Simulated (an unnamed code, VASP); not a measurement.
# YRhTe3 at 2 levels of theory: results, times and hardware

The system is a crystal of composition YRhTe3. A relaxation of cell and atoms at the r²SCAN+rVV10 level (10 atoms, 4×4×4 k mesh) took 3.8 min in the unnamed code, on 4 threads of an Arm Neoverse V1.

Starting cell: 10 atoms, space group Cmcm, edges of 7.596, 7.596 and 6.446 Å, angles of 90°, 90° and 129.5°, 28.68 Å³ per atom. Relaxation of cell and atoms, computed with the unnamed code. Settings: plane waves to 500 eV with PAW; a 4×4×4 k mesh; no spin polarisation. r²SCAN+rVV10 took 3.8 min on 4 threads of an Arm Neoverse V1. Result: relaxed volume 29.52 Å³/atom, no gap.

The cell is the same as at the start above. Single point with forces, stress and fields on a grid, run with VASP 6.6.1. Settings: plane waves to 500 eV with PAW (Rh_pv, Te, Y_sv); a 4×4×4 k mesh; no spin polarisation. PBEsol result: no gap, pressure 0.0 GPa, largest force 0.022 eV/Å.

The r²SCAN+rVV10 run was launched with `dft run input.yaml --threads 4 --pin off --max-ram 4608MiB --backend cpu --events-out ev --progress --plain --runs-dir out`.

Each time is the wall time of a single run on a host shared with other jobs, which makes it rough. The times of the unnamed code are those of a development build of December 2026. The results hold for the settings shown, and need not be converged.
